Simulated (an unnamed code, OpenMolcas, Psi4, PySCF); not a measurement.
# Timings for CH3NS: PBE, CCSD(T) and more

CH3NS has 6 atoms, and is taken here with a charge of +1 and with spin multiplicity 2. A run at the CCSD(T)/aug-cc-pVDZ level (100 basis functions) needed 60 s in the unnamed code, on 1 thread of an Arm Neoverse V2.

Neighbour distances: C–S 1.63 Å, C–N 1.33 Å, N–H 1.00 to 1.01 Å, C–H 1.09 Å. Single points, computed with the unnamed code. Settings: aug-cc-pVDZ (100 functions); unrestricted. Hardware for each run: 1 thread of an Arm Neoverse V2.

| Method | Energy (hartree) | Correlation energy (hartree) | Wall time | Notes |
| --- | --- | --- | --- | --- |
| PBE | −492.26716 | – | 9.0 s |  |
| SVWN5 | −490.36242 | – | 5.1 s |  |
| r²SCAN | −492.47184 | – | 20 s |  |
| HF | −491.33269 | – | 6.9 s |  |
| B3LYP | −492.56940 | – | 14 s |  |
| HSE06 | −492.29168 | – | 14 s |  |
| ωB97M-V | −492.48743 | – | 1.7 min |  |
| PBE-QIDH | −492.16840 | – | 18 s | 7 frozen orbitals |
| MP2 | −491.74613 | −0.41343 | 5.4 s | 7 frozen orbitals |
| RPA@PBE | −491.98861 | −0.68777 | 16 s | 7 frozen orbitals |
| CCSD(T) | −491.79728 | −0.46458 | 60 s | 7 frozen orbitals |

No ratio to PBE is drawn for the higher levels, because of different settings or searches for a lower state. MP2 gives 89 % of the correlation energy of CCSD(T).

The geometry is the same as above. Single points, computed with Psi4 1.11. Settings: aug-cc-pVDZ (100 functions); unrestricted.

| Method | Energy (hartree) | Correlation energy (hartree) | Notes |
| --- | --- | --- | --- |
| SVWN5 | −490.36242 | – | also forces |
| TPSS | −492.59186 | – | also forces |
| HF | −491.33269 | – | also forces |
| B3LYP | −492.56940 | – | also forces |
| B2PLYP | −492.32197 | – | 7 frozen orbitals; density fitting for correlation |
| MP2 | −491.74613 | −0.41343 | 7 frozen orbitals |
| MP3 | −491.77368 | −0.44099 | 7 frozen orbitals |
| CCSD(T) | −491.79728 | −0.46458 | 7 frozen orbitals |

MP2 gives 89 % of the correlation energy of CCSD(T).

The geometry is the same as above. Single points, computed with PySCF 2.14.0. Settings: aug-cc-pVDZ (100 functions); unrestricted.

| Method | Energy (hartree) | Correlation energy (hartree) | Notes |
| --- | --- | --- | --- |
| PBE | −492.26716 | – |  |
| r²SCAN | −492.47184 | – |  |
| B3LYP | −492.56940 | – |  |
| B2PLYP | −492.32197 | – | 7 frozen orbitals |
| CCSD(T) | −491.79728 | −0.46458 | 7 frozen orbitals |

The geometry is the same as above. Single points, run with OpenMolcas 26.06. Settings: aug-cc-pVDZ (100 functions); unrestricted. Each run used 1 thread of an Intel Xeon Platinum 8259CL (Cascade Lake).

| Method | Energy (hartree) |
| --- | --- |
| PBE | −492.26716 |
| r²SCAN | −492.47182 |
| HF | −491.33269 |
| PBE0 | −492.30369 |

The CCSD(T) (unnamed code) run was launched with `dft run job.yaml --threads 1 --pin off --max-ram 3480MiB --events-out events.jsonl --progress --plain --runs-dir runs`.

Each time is the wall time of a single run on a host shared with other jobs, which makes it rough. The times of the unnamed code are those of a development build of December 2026. Unless noted, its times include a search for a lower state from other starts. Results belong to these settings; their convergence is not shown here.
